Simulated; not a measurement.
# How long does HSE06 take for Ba8Hf7MoO24?

The system is a supercell of composition Ba8Hf7MoO24 with a charge of −1 per cell. A run at the HSE06 level (40 atoms, 1×1×1 shifted k mesh) took 18 s, on one NVIDIA GB200 GPU and 8 threads of an Arm Neoverse V2.

Cell: 40 atoms, edges of 8.315 Å, angles of 90°, 14.37 Å³ per atom. Single points with forces, populations and analysis of states, run with an electronic-structure code. Settings: a 1×1×1 shifted k mesh; spin-polarised; symmetry off. Each one ran with one NVIDIA GB200 GPU and 8 threads of an Arm Neoverse V2.
- r²SCAN (plane waves to 500 eV with PAW): 4.8 s; gap 2.00 eV, largest force 0.405 eV/Å, net moment 3.00 μB
- HSE06 (plane waves to 420 eV with PAW): 18 s; gap 3.01 eV, largest force 0.426 eV/Å, net moment 3.00 μB

No ratio is drawn from the two times, since the runs differ in settings.

The HSE06 run was launched with `dft run in.yaml --threads 8 --pin off --max-ram 118750MiB --runs-dir r --events-out ev --progress --plain --backend cuda --devices 0, --max-vram 170GiB`.

Each time is the wall time of a single run on a shared host, where other jobs can slow it. Other jobs may have used the GPU too. The times of the program are those of a development build of December 2026. With spin, its times can include a search for a lower state. Gaps lie between the cell's highest filled and lowest empty level on the k mesh. The 1×1×1 mesh is coarse, and a denser one would cost more. Results belong to these settings; their convergence is not shown here.
